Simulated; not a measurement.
# Timings for In3AlBi4: PBE and r²SCAN

The system is a crystal of composition In3AlBi4. A run at the r²SCAN level (8 atoms, 6×6×6 k mesh) finished in 59 s, on 2 threads of an Arm Neoverse V2. Every run below took under a minute.

Cell: 8 atoms, space group I-42m, edges of 8.152 Å, angles of 131.8°, 131.8° and 70.5°, 36.86 Å³ per atom. Single points with forces, stress and bands on a path, computed with an electronic-structure code. Settings: a 6×6×6 k mesh; no spin polarisation. Each run used 2 threads of an Arm Neoverse V2.
- PBE (plane waves to 420 eV with PAW): 27 s; no gap, pressure 1.4 GPa, largest force 0.046 eV/Å
- r²SCAN (plane waves to 500 eV with PAW): 59 s; no gap, pressure 0.0 GPa, largest force 0.000 eV/Å

No cost ratio is given, since the runs differ in settings.

The r²SCAN run was launched with `dft run input.yaml --threads 2 --pin off --max-ram 3686MiB --backend cpu --events-out ev --progress --plain --runs-dir out`.

Each time is the wall time of a single run on a shared host, where other jobs can slow it. The program was a development build of December 2026, and later builds may differ in speed. The results hold for the settings shown, and need not be converged.
